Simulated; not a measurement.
# The cost of calculations on CHGeNSb

CHGeNSb (SMILES [GeH]#[C][N]=[Sb]) has 5 atoms, and is taken here as neutral and with spin multiplicity 2. A run at the r²SCAN-D4/def2-SVP level (91 basis functions) needed 1.6 s, on 2 threads of an Intel Xeon 6975P-C (Granite Rapids). Every run below took under ten seconds.

Neighbour distances: Sb–N 1.89 Å, Ge–C 1.89 Å, C–N 1.20 Å, Ge–H 1.62 Å. Single points, computed with an electronic-structure code. Settings: unrestricted. Hardware for each run: 2 threads of an Intel Xeon 6975P-C (Granite Rapids).

| Method | Basis | Energy (hartree) | Wall time | Notes |
| --- | --- | --- | --- | --- |
| r²SCAN-D4 | def2-SVP (91 functions) | −2410.33872 | 1.6 s | no search from other starts; core potential |
| HF | STO-3G (56 functions) | −8394.76885 | 3.3 s |  |

No ratio is drawn from the two times, since the runs differ in settings. ⟨S²⟩ of the unrestricted determinant reaches 1.70, against 0.75 for a pure spin state.

The r²SCAN-D4/def2-SVP run was launched with `dft run input.yaml --threads 2 --pin off --max-ram 4350MiB --events-out events.jsonl --progress --plain --runs-dir runs`.

Times are wall-clock times, each measured once on a host shared with other jobs, which makes it rough. The times of the program are those of a development build of December 2026. Unless noted, its times include a search for a lower state from other starts. Results belong to these settings; their convergence is not shown here.
